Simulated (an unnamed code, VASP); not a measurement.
# The cost of calculations on AuAgCl4

The system is a crystal of composition AuAgCl4. A relaxation of cell and atoms at the r²SCAN+rVV10 level (6 atoms, 6×6×6 k mesh) needed 25 min in VASP, with 1 MPI rank on an Intel Xeon.

Starting cell: 6 atoms, space group F-43m, edges of 5.585 Å, angles of 60°, 20.53 Å³ per atom. Relaxation of cell and atoms, computed with VASP 6.6.1. Settings: plane waves to 550 eV with PAW (Ag, Au, Cl); a 6×6×6 k mesh; no spin polarisation. r²SCAN+rVV10 took 25 min with 1 MPI rank on an Intel Xeon. Result: relaxed volume 21.89 Å³/atom, no gap.

The time of r²SCAN+rVV10 includes a first relaxation with PBE, which took 3.7 min.

Starting cell: 6 atoms, space group P1, edges of 5.465, 5.538 and 5.578 Å, angles of 60.3°, 60.7° and 60.8°, 20.18 Å³ per atom. Relaxation of cell and atoms, computed with the unnamed code. Settings: plane waves to 420 eV with PAW; a 4×4×4 k mesh; no spin polarisation; PBEsol. Result: relaxed volume 24.14 Å³/atom, no gap.

Each step of the r²SCAN+rVV10 run was launched with `mpirun -np 1 vasp_std > vasp.out`.

Each time is the wall time of a single run on a host shared with other jobs, which makes it rough. The results hold for the settings shown, and need not be converged.
